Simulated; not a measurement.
# How long does HSE06 take for K8BeTa8O24?

The system is a supercell of composition K8BeTa8O24 with a charge of +2 per cell. A run at the HSE06 level (41 atoms, 1×1×1 shifted k mesh) took 71 s, on 7 threads of an Arm Neoverse V2. Every run below took under five minutes.

Cell: 41 atoms, edges of 7.971 Å, angles of 90°, 12.35 Å³ per atom. Single point with forces, populations and analysis of states, computed with an electronic-structure code. Settings: plane waves to 420 eV with PAW; a 1×1×1 shifted k mesh; no spin polarisation; symmetry off. HSE06 took 71 s on 7 threads of an Arm Neoverse V2. Result: gap 4.51 eV, largest force 0.137 eV/Å.

Starting cell: 41 atoms, edges of 7.971 Å, angles of 90°, 12.35 Å³ per atom. Its atoms' positions may differ from those above. Relaxation of the atoms, run with an electronic-structure code. Further output: populations. Settings: plane waves to 420 eV with PAW; a 1×1×1 shifted k mesh; no spin polarisation; symmetry off. PBEsol took 24 s on 7 threads of an Arm Neoverse V2. Result: gap 2.96 eV.

The HSE06 run was launched with `dft run in.yaml --threads 7 --pin off --max-ram 13300MiB --runs-dir r --events-out ev --progress --plain`.

Each time is the wall time of a single run on a host shared with other jobs, which makes it rough. The times of the program are those of a development build of December 2026. Gaps lie between the cell's highest filled and lowest empty level on the k mesh. The 1×1×1 mesh is coarse, and a denser one would cost more. The results hold for the settings shown, and need not be converged.
